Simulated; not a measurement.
# C3H5ClSi at 8 levels of theory: results, times and hardware

C3H5ClSi (SMILES [SiH3]C1=C(Cl)C1) has 10 atoms, and is taken here as neutral and with spin multiplicity 1. A run at the CCSD(T)/def2-TZVPP level (247 basis functions) needed 94 s, on 4 threads of an Arm Neoverse V2. Every run below took under five minutes.

Neighbour distances include: C–Cl 1.68 Å, Si–C 1.83 Å, C–C 1.29 to 1.55 Å, Si–H 1.48 to 1.49 Å. Single points, computed with an electronic-structure code. Hardware for each run: 4 threads of an Arm Neoverse V2.

| Method | Basis | Energy (hartree) | Correlation energy (hartree) | HOMO–LUMO gap (eV) | Dipole (D) | Wall time | Notes |
| --- | --- | --- | --- | --- | --- | --- | --- |
| PBE-D4 | def2-TZVPP (247 functions) | −866.50664 | – | 4.44 | 0.49 | 1.9 s | also forces |
| r²SCAN-D4 | def2-TZVPP (247 functions) | −866.86468 | – | 4.81 | 0.55 | 3.8 s | also forces |
| PBE0-D4 | def2-TZVPP (247 functions) | −866.58197 | – | 6.51 | – | 2.4 s |  |
| ωB97M-V | def2-TZVPP (247 functions) | −866.89070 | – | 10.72 | 0.55 | 9.0 s | also forces |
| ωB97X-V | def2-TZVPP (247 functions) | −866.84356 | – | 10.95 | – | 6.0 s |  |
| B2PLYP | def2-TZVPP (247 functions) | −866.63231 | – | – | – | 4.4 s | 13 frozen orbitals |
| MP2 | def2-QZVPP (461 functions) | −865.79176 | −0.84933 | – | – | 16 s | 13 frozen orbitals |
| CCSD(T) | def2-TZVPP (247 functions) | −865.79325 | −0.87740 | – | – | 94 s | 13 frozen orbitals |

On like hardware and at like settings, r²SCAN-D4/def2-TZVPP took about 2.0 times as long as PBE-D4/def2-TZVPP, and ωB97M-V/def2-TZVPP about 4.6 times. No ratio to PBE-D4/def2-TZVPP is drawn for the other higher levels, since the runs differ in settings.

The CCSD(T)/def2-TZVPP run was launched with `dft run in.yaml --threads 4 --pin off --events-out ev --progress --plain --max-ram 10444MiB`.

Each time is the wall time of a single run on a shared host, where other jobs can slow it. The program was a development build of December 2026, and later builds may differ in speed. Unless noted, its times include a search for a lower state from other starts. Results belong to these settings; their convergence is not shown here.
